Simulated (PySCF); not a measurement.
# C3H6FNSSi2: results and run times by method

C3H6FNSSi2 (SMILES Fc1sc([SiH3])nc1[SiH3]) has 14 atoms, and is taken here as neutral and with spin multiplicity 1. An NMR calculation at the mPW1PW91/pcSseg-1 level (187 basis functions) took 1.7 min in PySCF, on 1 thread of an Intel Xeon at 2.5 GHz. Every run below took under five minutes.

Neighbour distances include: C–S 1.73 to 1.77 Å, Si–C 1.88 Å, C–F 1.33 Å, C–N 1.28 to 1.36 Å. NMR calculations, run with PySCF 2.14.0 (with in-house routines). Settings: density fitting. Hardware for each run: 1 thread of an Intel Xeon at 2.5 GHz.

| Method | Basis | Mean C shielding (ppm) | Mean H shielding (ppm) | HOMO–LUMO gap (eV) | Wall time | Notes |
| --- | --- | --- | --- | --- | --- | --- |
| HCTH407 | def2-SVP (154 functions) | 45.0 | 27.27 | 4.18 | 1.8 min |  |
| mPW1PW91 | pcSseg-1 (187 functions) | 24.2 | 27.18 | 6.02 | 1.7 min | continuum solvent, acetonitrile |

No cost ratio is given, since the runs differ in settings. A busy host probably lengthened the run of mPW1PW91/pcSseg-1.

Times are wall-clock times, each measured once on a shared host, where other jobs can slow it. The results hold for the settings shown, and need not be converged.
